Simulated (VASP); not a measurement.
# MgO: elastic constants with LDA

Crystal: MgO.

```
CELL_PARAMETERS angstrom
0.00000 2.07743 2.07743
2.07743 0.00000 2.07743
2.07743 2.07743 0.00000
ATOMIC_POSITIONS crystal
Mg 0.00000 0.00000 0.00000
O 0.50000 0.50000 0.50000
```

| Property | Result |
| --- | --- |
| Program | VASP 6.6.1 |
| Task | elastic constants |
| Functional | LDA |
| Potentials or basis | VASP PAW LDA potentials, release 64 (Mg, O) |
| Cutoff | 600 eV |
| k mesh | 8 × 8 × 8 |
| Occupations | gaussian, width 0.02 eV |
| Spin | no spin polarisation |
| Dipole correction | no |
| Ions in elastic constants | relaxed |
| Further INCAR settings | ALGO = Normal; EDIFF = 1e-08; NBANDS = 11; IBRION = 6; POTIM = 0.015; NSW = 1; ISIF = 3 |

```
Elastic constants C11, C12, C44                         : 331, 94, 155 GPa
Voigt bulk modulus                                      : 173 GPa
Highest phonon frequency at Γ, LO-TO splitting left out : 418 cm⁻¹
```

Phonon frequencies in cm⁻¹ (negative: imaginary):
| q point | frequencies |
| --- | --- |
| (0.000, 0.000, 0.000) | 0 0 0 418 418 418 |

Elastic tensor in Voigt notation (GPa, in the Cartesian axes of the cell as first typed):
```
331  94  94   0   0   0
 94 331  94   0   0   0
 94  94 331   0   0   0
  0   0   0 155   0   0
  0   0   0   0 155   0
  0   0   0   0   0 155
```

Clamped-ion elastic tensor (GPa):
```
331  94  94   0   0   0
 94 331  94   0   0   0
 94  94 331   0   0   0
  0   0   0 155   0   0
  0   0   0   0 155   0
  0   0   0   0   0 155
```

It took 2.7 min on 1 thread of AMD EPYC 7R13 Processor (Zen 3), on a shared host, peak memory 0.16 GiB.

Pressure term: the cell is under a tension of 1.4 GPa (a pressure of −1.4 GPa), the mean of the first three numbers on the first "in kB" line of OUTCAR. With IBRION = 6, VASP's tables follow a convention in which the nine constants of the upper-left block (C11, C12, …, C33) lack the cell's pressure, while stability, moduli and sound speeds follow from the slopes of stress against strain, which include it. So 1.4 GPa was taken from those nine, and the others, such as C44, are unchanged. That makes C11 331 GPa in place of 332, and the Voigt bulk modulus 173 GPa in place of 175.

Caveat: the cell is under stress, which shifts elastic constants.
